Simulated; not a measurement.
# The cost of calculations on Sb4

Sb4 has 4 atoms, and is taken here as neutral and with spin multiplicity 3, which need not be its ground state. A run at the PBE0-D4/def2-TZVP level (200 basis functions) needed 37 s, on 4 threads of an Arm Neoverse V1. Every run below took under a minute.

Neighbour distances: Sb–Sb 2.84 Å. Single points, computed with an electronic-structure code. Settings: def2-TZVP (200 functions); unrestricted; no search from other starts; core potential. Each one ran with 4 threads of an Arm Neoverse V1.
- PBE-D4 (started from an earlier run): 26 s; energy −961.08416 hartree
- r²SCAN-D4 (started from an earlier run): 41 s; energy −961.45622 hartree
- PBE0-D4: 37 s; energy −961.11539 hartree

No ratio to PBE-D4 is drawn for r²SCAN-D4 or PBE0-D4, because of different settings or a start from an earlier run.

The PBE0-D4 run was launched with `dft run in.yaml --threads 4 --pin off --events-out ev --progress --plain --max-ram 3916MiB`.

Times are wall-clock times, each measured once on a shared host, where other jobs can slow it. The times of the program are those of a development build of December 2026. The results hold for the settings shown, and need not be converged.
